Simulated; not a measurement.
# Timings for Si5S9: PBE, PBE0 and more

Si5S9 has 14 atoms, and is taken here as neutral and with spin multiplicity 1. A run at the PBE0-D4/def2-SVP level (252 basis functions) took 17 s, on 4 threads of an Arm Neoverse V2, building on an earlier run. Every run below took under a minute.

Neighbour distances: S–S 2.13 Å, Si–S 1.95 to 2.54 Å. Single points, computed with an electronic-structure code. Settings: def2-SVP (252 functions); no search from other starts; started from an earlier run. Hardware for each run: 4 threads of an Arm Neoverse V2.

| Method | Energy (hartree) | HOMO–LUMO gap (eV) | Dipole (D) | Wall time | Notes |
| --- | --- | --- | --- | --- | --- |
| PBE-D4 | −5027.82367 | 1.99 | 1.57 | 9.0 s | also forces |
| r²SCAN-D4 | −5029.67708 | 2.16 | – | 19 s |  |
| PBE0-D4 | −5028.21471 | 3.44 | – | 17 s |  |

No ratio to PBE-D4 is drawn for r²SCAN-D4 or PBE0-D4, since the runs differ in settings.

The PBE0-D4 run was launched with `dft run in.yaml --threads 4 --pin off --events-out ev --progress --plain --max-ram 6963MiB`.

Times are wall-clock times, each measured once on a host shared with other jobs, which makes it rough. The program was a development build of December 2026, and later builds may differ in speed. The results hold for the settings shown, and need not be converged.
